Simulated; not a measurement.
# Co5Si28 at 3 levels of theory: results, times and hardware

The system is an interface cell of composition Co5Si28. A run at the r²SCAN level (33 atoms, 12×12×1 k mesh) finished in 1.9 min, on 4 threads of an Arm Neoverse V1. Every run below took under five minutes.

Cell: 33 atoms, edges of 3.840, 3.840 and 43.655 Å, angles of 90°, 90° and 120°. Single points, run with an electronic-structure code. Settings: a 12×12×1 k mesh; no spin polarisation. Each run used 4 threads of an Arm Neoverse V1.

| Method | Basis | Gap (eV) | Wall time | Notes |
| --- | --- | --- | --- | --- |
| LDA | PAW, 420 eV | none | 33 s |  |
| PBE | PAW, 420 eV | none | 49 s | also DOS |
| r²SCAN | PAW, 500 eV | none | 1.9 min | also fields on a grid |

No ratio to PBE is drawn for r²SCAN, since the runs differ in settings.

The r²SCAN run was launched with `dft run input.yaml --threads 4 --pin off --max-ram 11776MiB --backend cpu --events-out ev --progress --plain --runs-dir out`.

Times are wall-clock times, each measured once on a host shared with other jobs, which makes it rough. The program was a development build of December 2026, and later builds may differ in speed. The results hold for the settings shown, and need not be converged.
